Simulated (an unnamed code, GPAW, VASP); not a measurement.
# Sb at 7 levels of theory: results, times and hardware

The system is a crystal of composition Sb. A relaxation of cell and atoms at the B3LYP level (1 atom, 5×5×5 k mesh) needed 17 s in the unnamed code, on one NVIDIA H100 GPU and 2 threads of an AMD EPYC 7R13 (Zen 3).

Starting cell: 1 atom, space group Im-3m, edges of 3.241 Å, angles of 109.5°, 26.21 Å³ per atom. Relaxations of cell and atoms, computed with the unnamed code. Settings: no spin polarisation.

| Method | Basis | k mesh | Relaxed volume (Å³/atom) | Gap (eV) | Wall time | Hardware | Notes |
| --- | --- | --- | --- | --- | --- | --- | --- |
| PBE | PAW, 420 eV | 10×10×10 | 27.50 | none | 1.8 s | 2 threads, Intel Xeon 6975P-C (Granite Rapids) | also fields on a grid |
| r²SCAN | PAW, 500 eV | 10×10×10 | 27.21 | none | 5.1 s | 2 threads, Arm Neoverse V2 | also fields on a grid |
| HF | PAW, 420 eV | 5×5×5 | 27.99 | none | 42 s | 1 × NVIDIA H100 + 2 threads, AMD EPYC 7R13 (Zen 3) | also fields on a grid |
| B3LYP | PAW, 420 eV | 5×5×5 | 28.27 | none | 17 s | 1 × NVIDIA H100 + 2 threads, AMD EPYC 7R13 (Zen 3) |  |
| HSE06 | PAW, 420 eV | 5×5×5 | 25.86 | none | 14 s | 1 × NVIDIA H100 + 2 threads, AMD EPYC 7R13 (Zen 3) | also fields on a grid |
| PBE0 | PAW, 420 eV | 5×5×5 | 25.50 | none | 20 s | 1 × NVIDIA H100 + 2 threads, AMD EPYC 7R13 (Zen 3) |  |

No ratio to PBE is drawn for the higher levels, since the runs differ in hardware and settings.

The cell is the same as at the start above. Single points, run with VASP 6.6.1. Settings: plane waves to 520 eV with PAW (Sb); no spin polarisation.

| Method | k mesh | Gap (eV) | Pressure (GPa) | Hardware | Notes |
| --- | --- | --- | --- | --- | --- |
| PBEsol | 10×10×10 | none | 0.0 | 1 MPI rank, Intel Xeon 6975P-C (Granite Rapids) |  |
| r²SCAN | 10×10×10 | none | 2.4 | 1 MPI rank, Intel Xeon 6975P-C (Granite Rapids) |  |
| HF | 5×5×5 | none | −31.2 | 1 MPI rank, AMD EPYC 9R45 (Zen 5) |  |
| HSE06 | 6×6×6 | none | 0.4 | 1 MPI rank, Intel Xeon 6975P-C (Granite Rapids) | also fields on a grid |

The cell is the same as above. Single points, run with GPAW 26.7.0. Settings: plane waves to 450 eV with PAW; no spin polarisation.

| Method | k mesh | Gap (eV) | Hardware | Notes |
| --- | --- | --- | --- | --- |
| PBE | 8×8×8 | none | 1 thread, Intel Xeon at 2.3 GHz | also stress |
| r²SCAN | 8×8×8 | none | 1 thread, Arm Neoverse V2 | also stress |
| B3LYP | 4×4×4 | none | 1 thread, Arm Neoverse V1 |  |

No ratio to PBE is drawn for r²SCAN or B3LYP, since the runs differ in hardware or settings.

The B3LYP (GPAW) run was launched with `OMP_NUM_THREADS=1 python run.py`.

Times are wall-clock times, each measured once on a host shared with other jobs, which makes it rough. Other jobs may have used the GPU too. The times of the unnamed code are those of a development build of December 2026. The 4×4×4 and 5×5×5 meshes are coarse, and a denser one would cost more. Results belong to these settings; their convergence is not shown here.
